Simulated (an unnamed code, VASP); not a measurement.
# MgPb2Se3 at 2 levels of theory: results, times and hardware

The system is a crystal of composition MgPb2Se3. A relaxation of cell and atoms at the r²SCAN+rVV10 level (6 atoms, 4×4×6 k mesh) needed 1.8 h in VASP, with 1 MPI rank on an AMD EPYC (Zen 5).

Starting cell: 6 atoms, space group Cmmm, edges of 6.424, 6.424 and 4.780 Å, angles of 90°, 90° and 110.4°, 30.80 Å³ per atom. Relaxation of cell and atoms, run with VASP 6.6.1. Settings: plane waves to 600 eV with PAW (Mg, Pb_d, Se); a 4×4×6 k mesh; no spin polarisation. r²SCAN+rVV10 took 1.8 h with 1 MPI rank on an AMD EPYC (Zen 5). Result: relaxed volume 31.89 Å³/atom, no gap.

The time of r²SCAN+rVV10 includes a first step with PBE, which took 1.9 min.

Starting cell: 6 atoms, space group P1, edges of 6.401, 6.518 and 4.716 Å, angles of 89.6°, 90.4° and 110.8°, 30.66 Å³ per atom. Relaxation of cell and atoms, computed with the unnamed code. Settings: plane waves to 420 eV with PAW; a 4×4×4 k mesh; no spin polarisation. PBEsol result: relaxed volume 29.63 Å³/atom, gap 0.53 eV.

Each step of the r²SCAN+rVV10 run was launched with `mpirun -np 1 vasp_std > vasp.out`.

Each time is the wall time of a single run on a host shared with other jobs, which makes it rough. The unnamed code was a development build of December 2026. Gaps are read on the k mesh, which can miss the band edges. The results hold for the settings shown, and need not be converged.
